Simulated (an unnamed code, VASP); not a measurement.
# What PBE and r²SCAN cost for SrGeP2O8

The system is a periodic cell of composition SrGeP2O8. A run at the r²SCAN level (24 atoms, 5×5×3 k mesh) needed 7.1 min in VASP, on one NVIDIA H100 GPU and 4 MPI ranks on an AMD EPYC 7R13 (Zen 3).

Starting cell: 24 atoms, space group C2/c, edges of 8.477, 8.477 and 7.869 Å, angles of 113.9°, 113.9° and 34.8°, 12.17 Å³ per atom. Relaxation of the atoms, computed with the unnamed code. Further output: populations and field gradients. Settings: plane waves to 420 eV with PAW; a 5×5×3 k mesh; no spin polarisation; PBE. Result: gap 4.42 eV.

Cell: 24 atoms, space group C2/c, edges of 8.477, 8.477 and 7.869 Å, angles of 113.9°, 113.9° and 34.8°, 12.17 Å³ per atom. Single point with forces, stress and field gradients, computed with VASP 6.6.1. Settings: plane waves to 580 eV with PAW (Ge_d, O, P, Sr_sv); a 5×5×3 k mesh; no spin polarisation. r²SCAN took 7.1 min on one NVIDIA H100 GPU and 4 MPI ranks on an AMD EPYC 7R13 (Zen 3). Result: gap 5.09 eV, pressure −2.8 GPa, largest force 0.815 eV/Å.

The forces show that the atoms are well away from equilibrium. The time of r²SCAN includes a first step with PBE, which took 3.8 min. A busy host probably lengthened the run of r²SCAN.

Each step of the r²SCAN run was launched with `mpirun -np 4 vasp_std > vasp.out`.

Each time is the wall time of a single run on a host shared with other jobs, which makes it rough. Other jobs may have used the GPU too. Gaps are read on the k mesh, which can miss the band edges. The results hold for the settings shown, and need not be converged.
